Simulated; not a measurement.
# C3H2FGa at 4 levels of theory: results, times and hardware

C3H2FGa (SMILES C=C=[C-][Ga+][F]) has 7 atoms, and is taken here as neutral and with spin multiplicity 1. A run at the CCSD(T)/def2-SVP level (98 basis functions) needed 21 s, on 2 threads of an Intel Xeon Platinum 8259CL (Cascade Lake). Every run below took under a minute.

Neighbour distances: Ga–F 1.75 Å, Ga–C 1.87 Å, C–C 1.29 to 1.33 Å, C–H 1.10 Å. Single points, run with an electronic-structure code. Each run used 2 threads of an Intel Xeon Platinum 8259CL (Cascade Lake).

| Method | Basis | Energy (hartree) | Correlation energy (hartree) | HOMO–LUMO gap (eV) | Dipole (D) | Wall time | Notes |
| --- | --- | --- | --- | --- | --- | --- | --- |
| PBE0 | def2-TZVPD (223 functions) | −2139.72921 | – | 3.06 | 2.70 | 11 s | also forces |
| MP2 | def2-TZVPP (200 functions) | −2138.37300 | −0.93229 | – | – | 13 s | 13 frozen orbitals |
| CCSD(T) | def2-SVP (98 functions) | −2137.76005 | −0.82877 | – | – | 21 s | 13 frozen orbitals |

No ratio to PBE0/def2-TZVPD is drawn for MP2/def2-TZVPP or CCSD(T)/def2-SVP, since the runs differ in settings.

Another geometry was used too. Neighbour distances: Ga–F 1.79 Å, Ga–C 2.05 Å, C–C 1.27 to 1.32 Å, C–H 1.08 Å. Single point, run with an electronic-structure code. Settings: def2-SVP (98 functions); no search from other starts. r²SCAN-D4 took 1.6 s on 2 threads of an Intel Xeon Platinum 8259CL (Cascade Lake). Result: energy −2139.59117 hartree.

The CCSD(T)/def2-SVP run was launched with `dft run input.yaml --threads 2 --pin off --max-ram 4350MiB --events-out events.jsonl --progress --plain --runs-dir runs`.

Times are wall-clock times, each measured once on a shared host, where other jobs can slow it. The times of the program are those of a development build of December 2026. Unless noted, its times include a search for a lower state from other starts. Results belong to these settings; their convergence is not shown here.
